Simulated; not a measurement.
# C5H4O2S2 at 2 levels of theory: results, times and hardware

C5H4O2S2 (SMILES O=C1C#CCSSCO1) has 13 atoms, and is taken here as neutral and with spin multiplicity 1. A run at the r²SCAN-D4/def2-SVP level (154 basis functions) needed 2.0 s, on 4 threads of an Arm Neoverse V2. Every run below took under ten seconds.

Neighbour distances include: S–S 2.02 Å, C–S 1.86 to 1.89 Å, C–O 1.19 to 1.39 Å, C–C 1.21 to 1.44 Å. Single points, computed with an electronic-structure code. Hardware for each run: 4 threads of an Arm Neoverse V2.
- r²SCAN-D4 (def2-SVP, 154 functions; no search from other starts): 2.0 s; energy −1138.94963 hartree
- HF (STO-3G, 57 functions): 0.24 s; energy −1123.28995 hartree

No ratio is drawn from the two times, since the runs differ in settings.

The r²SCAN-D4/def2-SVP run was launched with `dft run input.yaml --threads 4 --pin off --max-ram 7830MiB --events-out events.jsonl --progress --plain --runs-dir runs`.

Each time is the wall time of a single run on a host shared with other jobs, which makes it rough. The program was a development build of December 2026, and later builds may differ in speed. Unless noted, its times include a search for a lower state from other starts. Results belong to these settings; their convergence is not shown here.
